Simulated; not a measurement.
# Timings for CH7InN2O: HF and r²SCAN

CH7InN2O (SMILES [NH2][InH][NH]CO) has 12 atoms, and is taken here as neutral and with spin multiplicity 1. A run at the r²SCAN-D4/def2-SVP level (117 basis functions) needed 3.0 s, on 2 threads of an AMD EPYC 7R43 (Zen 3). Every run below took under ten seconds.

Neighbour distances include: In–N 2.04 to 2.13 Å, C–O 1.44 Å, C–N 1.42 Å, In–H 1.72 Å. Single points, run with an electronic-structure code. Each run used 2 threads of an AMD EPYC 7R43 (Zen 3).

| Method | Basis | Energy (hartree) | HOMO–LUMO gap (eV) | Wall time | Notes |
| --- | --- | --- | --- | --- | --- |
| r²SCAN-D4 | def2-SVP (117 functions) | −416.93070 | 4.75 | 3.0 s | no search from other starts; core potential |
| HF | STO-3G (54 functions) | −5905.69230 | – | 1.1 s |  |

No ratio is drawn from the two times, since the runs differ in settings.

The r²SCAN-D4/def2-SVP run was launched with `dft run input.yaml --threads 2 --pin off --max-ram 5220MiB --events-out events.jsonl --progress --plain --runs-dir runs`.

Times are wall-clock times, each measured once on a host shared with other jobs, which makes it rough. The times of the program are those of a development build of December 2026. Unless noted, its times include a search for a lower state from other starts. Results belong to these settings; their convergence is not shown here.
